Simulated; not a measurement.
GaHBrCl at 12 levels of theory: results, times and hardware

GaHBrCl has 4 atoms, and is taken here as neutral and with spin multiplicity 1. A run at the CCSD(T)/def2-TZVPP level (152 basis functions) finished in 27 s, on 2 threads of an Intel Xeon Platinum 8375C (Ice Lake). Every run below took under a minute.

Neighbour distances: Ga–Br 2.44 Å, Cl–H 1.30 Å. No bond of normal length joins GaBr and HCl, which come within 2.43 Å. Single points, computed with an electronic-structure code. Hardware for each run: 2 threads of an Intel Xeon Platinum 8375C (Ice Lake).

Method     Basis                       Energy (hartree)  Correlation energy (hartree)  HOMO–LUMO gap (eV)  Wall time  Notes
BLYP-D4    def2-TZVPP (152 functions)  −4960.01146       –                             –                   1.6 s
PBE-D4     def2-TZVPP (152 functions)  −4959.04095       –                             –                   1.4 s
B97M-V     def2-TZVPP (152 functions)  −4958.94615       –                             –                   6.5 s
r²SCAN-D4  def2-TZVPP (152 functions)  −4959.84144       –                             –                   3.4 s
HF         STO-3G (46 functions)       −4900.68549       –                             –                   1.7 s
B3LYP-D4   def2-TZVPP (152 functions)  −4960.00758       –                             –                   2.5 s
PBE0-D4    def2-TZVPP (152 functions)  −4959.20119       –                             5.53                2.6 s
ωB97M-V    def2-TZVPP (152 functions)  −4959.63007       –                             –                   7.0 s
B2PLYP     def2-TZVPP (152 functions)  −4959.02324       –                             –                   3.9 s      23 frozen orbitals
MP2        def2-QZVPP (278 functions)  −4957.20911       −1.27014                      –                   15 s       23 frozen orbitals
RPA@PBE    def2-TZVPP (152 functions)  −4956.83978       −1.05567                      –                   2.8 s      23 frozen orbitals
CCSD(T)    def2-TZVPP (152 functions)  −4956.56852       −0.73130                      –                   27 s       23 frozen orbitals

On like hardware and at like settings, B2PLYP/def2-TZVPP took about 2.8 times as long as PBE-D4/def2-TZVPP, RPA@PBE/def2-TZVPP about 2.0 times and CCSD(T)/def2-TZVPP about 19 times. No ratio to PBE-D4/def2-TZVPP is drawn for MP2/def2-QZVPP, since the runs differ in settings.

The CCSD(T)/def2-TZVPP run was launched with:
    dft run in.yaml --threads 2 --pin off --events-out ev --progress --plain --max-ram 4352MiB

Each time is the wall time of a single run on a shared host, where other jobs can slow it. The times of the program are those of a development build of December 2026. Unless noted, its times include a search for a lower state from other starts. Results belong to these settings; their convergence is not shown here.
